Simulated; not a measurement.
# Timings for ScIr2: PBE, r²SCAN and more

The system is a crystal of composition ScIr2. A relaxation of cell and atoms at the r²SCAN level (6 atoms, 8×8×8 k mesh) finished in 78 s, on 1 thread of an Arm Neoverse V2.

Starting cell: 6 atoms, space group Fd-3m, edges of 5.196 Å, angles of 60°, 16.53 Å³ per atom. Relaxations of cell and atoms, computed with an electronic-structure code. Settings: no spin polarisation.

| Method | Basis | k mesh | Relaxed volume (Å³/atom) | Gap (eV) | Wall time | Hardware | Notes |
| --- | --- | --- | --- | --- | --- | --- | --- |
| PBE | PAW, 420 eV | 4×4×4 | 16.94 | none | 10 s | 1 thread, Intel Xeon Platinum 8375C (Ice Lake) |  |
| PBEsol | PAW, 420 eV | 8×8×8 | 16.37 | none | 42 s | 1 thread, Arm Neoverse V2 | also fields on a grid |
| r²SCAN | PAW, 500 eV | 8×8×8 | 16.60 | none | 78 s | 1 thread, Arm Neoverse V2 | also fields on a grid |

No ratio to PBE is drawn for r²SCAN, since the runs differ in hardware and settings.

The r²SCAN run was launched with `dft run input.yaml --threads 1 --pin off --max-ram 2560MiB --backend cpu --events-out ev --progress --plain --runs-dir out`.

Each time is the wall time of a single run on a shared host, where other jobs can slow it. The program was a development build of December 2026, and later builds may differ in speed. The results hold for the settings shown, and need not be converged.
